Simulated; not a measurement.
# How long does r²SCAN take for InSiHOBrF?

InSiHOBrF (SMILES O[Si-](F)[In+][Br]) has 6 atoms, and is taken here as neutral and with spin multiplicity 1. A run at the r²SCAN-D4/def2-SVP level (109 basis functions) needed 2.0 s, on 2 threads of an Arm Neoverse V2.

Neighbour distances include: In–Br 2.64 Å, In–Si 3.06 Å, Si–F 1.63 Å, Si–O 1.62 Å. Single points, computed with an electronic-structure code. Hardware for each run: 2 threads of an Arm Neoverse V2.

| Method | Basis | Energy (hartree) | Wall time | Notes |
| --- | --- | --- | --- | --- |
| r²SCAN-D4 | def2-SVP (109 functions) | −3229.01977 | 2.0 s | no search from other starts; core potential |
| HF | STO-3G (65 functions) | −8685.66769 | 0.54 s |  |

No ratio is drawn from the two times, since the runs differ in settings.

The r²SCAN-D4/def2-SVP run was launched with `dft run input.yaml --threads 2 --pin off --max-ram 4350MiB --events-out events.jsonl --progress --plain --runs-dir runs`.

Each time is the wall time of a single run on a shared host, where other jobs can slow it. The program was a development build of December 2026, and later builds may differ in speed. Unless noted, its times include a search for a lower state from other starts. The results hold for the settings shown, and need not be converged.
